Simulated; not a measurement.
# How long does r²SCAN take for BGeClF?

BGeClF (SMILES F[B]1[Cl]->[Ge]1) has 4 atoms, and is taken here as neutral and with spin multiplicity 2. A run at the r²SCAN-D4/def2-SVP level (78 basis functions) needed 4.5 s, on 1 thread of an AMD EPYC 7B13 (Zen 3).

Neighbour distances: Ge–Cl 2.43 Å, B–Ge 1.95 Å, B–Cl 1.87 Å, B–F 1.32 Å. Single points, run with an electronic-structure code. Settings: unrestricted. Each run used 1 thread of an AMD EPYC 7B13 (Zen 3).
- r²SCAN-D4 (def2-SVP, 78 functions; no search from other starts): 4.5 s; energy −2661.33640 hartree
- HF (STO-3G, 37 functions): 0.38 s; energy −2628.76095 hartree

No cost ratio is given, since the runs differ in settings.

The r²SCAN-D4/def2-SVP run was launched with `dft run input.yaml --threads 1 --pin off --max-ram 2610MiB --events-out events.jsonl --progress --plain --runs-dir runs`.

Each time is the wall time of a single run on a host shared with other jobs, which makes it rough. The times of the program are those of a development build of December 2026. Unless noted, its times include a search for a lower state from other starts. The results hold for the settings shown, and need not be converged.
